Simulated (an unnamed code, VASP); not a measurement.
What r²SCAN cost for NbMn

The system is a crystal of composition NbMn. A relaxation of cell and atoms at the r²SCAN level (2 atoms, 14×14×12 k mesh) finished in 8.3 min in the unnamed code, on 1 thread of an Arm Neoverse V1.

Starting cell: 2 atoms, space group P4/mmm, edges of 3.000, 3.000 and 3.344 Å, angles of 90°, 15.05 Å³ per atom. Relaxation of cell and atoms, run with the unnamed code. Further output: populations. Settings: plane waves to 500 eV with PAW; a 14×14×12 k mesh; spin-polarised. r²SCAN took 8.3 min on 1 thread of an Arm Neoverse V1. Result: relaxed volume 14.21 Å³/atom, no gap.

Starting cell: 2 atoms, space group Pm-3m, edges of 2.910 Å, angles of 90°, 12.32 Å³ per atom. Relaxation of cell and atoms, run with VASP 6.6.1. Settings: plane waves to 600 eV with PAW (Mn_pv, Nb_sv); a 6×6×6 k mesh; no spin polarisation; PBEsol. Result: relaxed volume 13.88 Å³/atom, no gap.

The r²SCAN run was launched with:
    dft run input.yaml --threads 1 --pin off --max-ram 2560MiB --backend cpu --events-out ev --progress --plain --runs-dir out

Times are wall-clock times, each measured once on a host shared with other jobs, which makes it rough. The unnamed code was a development build of December 2026, and later builds may differ in speed. With spin, its times can include a search for a lower state. Some runs may not have reached the lowest state. The results hold for the settings shown, and need not be converged.
